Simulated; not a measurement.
CH4CrO3 at 3 levels of theory: results, times and hardware

CH4CrO3 has 9 atoms, and is taken here with a charge of +1 and with spin multiplicity 2. A run at the PBE0-D4/def2-TZVP level (193 basis functions) needed 16 s, on 4 threads of an Arm Neoverse V1, building on an earlier run.

Neighbour distances: Cr–O 1.76 to 1.77 Å, Cr–C 1.60 Å, O–H 0.97 to 0.99 Å, C–H 1.11 Å. Single points, run with an electronic-structure code. Settings: def2-TZVP (193 functions); unrestricted; no search from other starts; started from an earlier run. Each one ran with 4 threads of an Arm Neoverse V1.

Method     Energy (hartree)  Wall time
PBE-D4     −1309.97185       7.0 s
r²SCAN-D4  −1310.29762       25 s
PBE0-D4    −1309.88945       16 s

No ratio to PBE-D4 is drawn for r²SCAN-D4 or PBE0-D4, because of a start from an earlier run.

The PBE0-D4 run was launched with:
    dft run in.yaml --threads 4 --pin off --events-out ev --progress --plain --max-ram 3916MiB

Each time is the wall time of a single run on a shared host, where other jobs can slow it. The times of the program are those of a development build of December 2026. The results hold for the settings shown, and need not be converged.
